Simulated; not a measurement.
C3N at 2 levels of theory: results, times and hardware

C3N (SMILES [C-2]=C1C#[N+]1) has 4 atoms, and is taken here with a charge of −1 and with spin multiplicity 1. A run at the r²SCAN-D4/def2-SVPD level (80 basis functions) needed 3.3 s, on 1 thread of an Intel Xeon at 2.5 GHz (Skylake/Cascade Lake).

Neighbour distances: C–N 1.27 to 1.48 Å, C–C 1.25 to 1.58 Å. Single points, computed with an electronic-structure code. Each one ran with 1 thread of an Intel Xeon at 2.5 GHz (Skylake/Cascade Lake).

Method     Basis                     Energy (hartree)  Wall time  Notes
r²SCAN-D4  def2-SVPD (80 functions)  −168.67691        3.3 s      no search from other starts
HF         STO-3G (20 functions)     −165.58138        0.36 s

No cost ratio is given, since the runs differ in settings.

The r²SCAN-D4/def2-SVPD run was launched with:
    dft run input.yaml --threads 1 --pin off --max-ram 2610MiB --events-out events.jsonl --progress --plain --runs-dir runs

Each time is the wall time of a single run on a host shared with other jobs, which makes it rough. The program was a development build of December 2026, and later builds may differ in speed. Unless noted, its times include a search for a lower state from other starts. The results hold for the settings shown, and need not be converged.
